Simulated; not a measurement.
What PBEsol and HSE06 cost for Zn47O49

The system is a supercell of composition Zn47O49 with a charge of −2 per cell. A run at the HSE06 level (96 atoms, 1×1×1 shifted k mesh) finished in 37 s, on one NVIDIA GB200 GPU and 8 threads of an Arm Neoverse V2. Every run below took under a minute.

Cell: 96 atoms, edges of 9.690, 11.189 and 10.429 Å, angles of 90°, 11.78 Å³ per atom. Single point with forces, populations and analysis of states, computed with an electronic-structure code. Settings: plane waves to 420 eV with PAW; a 1×1×1 shifted k mesh; no spin polarisation; symmetry off. HSE06 took 37 s on one NVIDIA GB200 GPU and 8 threads of an Arm Neoverse V2. Result: gap 2.66 eV, largest force 0.706 eV/Å.

The forces show that the atoms are well away from equilibrium.

Starting cell: 96 atoms, edges of 9.690, 11.189 and 10.429 Å, angles of 90°, 11.78 Å³ per atom. Its atoms' positions may differ from those above. Relaxation of the atoms, computed with an electronic-structure code. Further output: populations. Settings: plane waves to 420 eV with PAW; a 1×1×1 shifted k mesh; no spin polarisation; symmetry off. PBEsol took 17 s on one NVIDIA GB200 GPU and 8 threads of an Arm Neoverse V2. Result: gap 0.96 eV.

The HSE06 run was launched with:
    dft run in.yaml --threads 8 --pin off --max-ram 118750MiB --runs-dir r --events-out ev --progress --plain --backend cuda --devices 0, --max-vram 170GiB

Times are wall-clock times, each measured once on a host shared with other jobs, which makes it rough. Other jobs may have used the GPU too. The times of the program are those of a development build of December 2026. Gaps lie between the cell's highest filled and lowest empty level on the k mesh. The results hold for the settings shown, and need not be converged.
